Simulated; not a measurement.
# C2H8GaN at 3 levels of theory: results, times and hardware

C2H8GaN has 12 atoms, and is taken here with a charge of −1 and with spin multiplicity 2. A run at the PBE0-D4/def2-TZVPD level (237 basis functions) needed 7.0 s, on 4 threads of an Arm Neoverse V2, building on an earlier run. Every run below took under a minute.

Neighbour distances: Ga–N 1.82 Å, C–N 1.45 Å, Ga–H 1.56 Å, C–H 1.10 to 1.11 Å. Single points, run with an electronic-structure code. Settings: def2-TZVPD (237 functions); unrestricted; no search from other starts; started from an earlier run. Each one ran with 4 threads of an Arm Neoverse V2.

| Method | Energy (hartree) | Wall time |
| --- | --- | --- |
| PBE-D4 | −2060.18148 | 9.5 s |
| r²SCAN-D4 | −2060.56009 | 11 s |
| PBE0-D4 | −2060.23738 | 7.0 s |

No ratio to PBE-D4 is drawn for r²SCAN-D4 or PBE0-D4, because of a start from an earlier run. The highest filled level lies above zero in at least one run, where the extra charge is then held only by the finite basis.

The PBE0-D4 run was launched with `dft run in.yaml --threads 4 --pin off --events-out ev --progress --plain --max-ram 3916MiB`.

Each time is the wall time of a single run on a shared host, where other jobs can slow it. The times of the program are those of a development build of December 2026. The results hold for the settings shown, and need not be converged.
